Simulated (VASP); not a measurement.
# How long does r²SCAN take for Mo2Si5?

The system is a crystal of composition Mo2Si5. A run at the r²SCAN level (7 atoms, 8×8×8 k mesh) needed 12 min in VASP, with 1 MPI rank on an AMD EPYC (Zen 5).

Cell: 7 atoms, space group I4/mmm, edges of 5.180 Å, angles of 105.5°, 105.5° and 117.8°, 15.04 Å³ per atom. Single points with forces and stress, computed with VASP 6.6.1. Settings: an 8×8×8 k mesh; no spin polarisation.
- PBE (plane waves to 500 eV with PAW (Mo_sv, Si)): 94 s with 1 MPI rank on an Intel Xeon (Emerald Rapids); no gap, pressure 0.1 GPa, largest force 0.007 eV/Å
- r²SCAN (plane waves to 550 eV with PAW (Mo_sv, Si)): 12 min with 1 MPI rank on an AMD EPYC (Zen 5); no gap, pressure −2.4 GPa, largest force 0.028 eV/Å

No ratio is drawn from the two times, since the runs differ in hardware and settings. The time of r²SCAN includes a first step with PBE, which took 2.9 min.

Each step of the r²SCAN run was launched with `mpirun -np 1 vasp_std > vasp.out`.

Times are wall-clock times, each measured once on a host shared with other jobs, which makes it rough. Results belong to these settings; their convergence is not shown here.
